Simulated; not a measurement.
# SnGeH3ClF: results and run times by method

SnGeH3ClF has 7 atoms, and is taken here as neutral and with spin multiplicity 2. A run at the r²SCAN-D4/def2-SVP level (105 basis functions) took 5.7 s, on 2 threads of an Arm Neoverse V2.

Neighbour distances: Sn–Cl 2.60 Å, Sn–F 2.06 Å, Ge–Cl 2.29 Å, Ge–H 1.58 to 1.62 Å. No bond of normal length joins SnGeH2ClF and H, which come within 2.17 Å. Single points, computed with an electronic-structure code. Settings: unrestricted. Hardware for each run: 2 threads of an Arm Neoverse V2.
- r²SCAN-D4 (def2-SVP, 105 functions; no search from other starts; core potential): 5.7 s; energy −2852.66974 hartree
- HF (STO-3G, 62 functions): 4.5 s; energy −8569.30943 hartree

No cost ratio is given, since the runs differ in settings.

The r²SCAN-D4/def2-SVP run was launched with `dft run input.yaml --threads 2 --pin off --max-ram 4350MiB --events-out events.jsonl --progress --plain --runs-dir runs`.

Times are wall-clock times, each measured once on a shared host, where other jobs can slow it. The program was a development build of December 2026, and later builds may differ in speed. Unless noted, its times include a search for a lower state from other starts. Results belong to these settings; their convergence is not shown here.
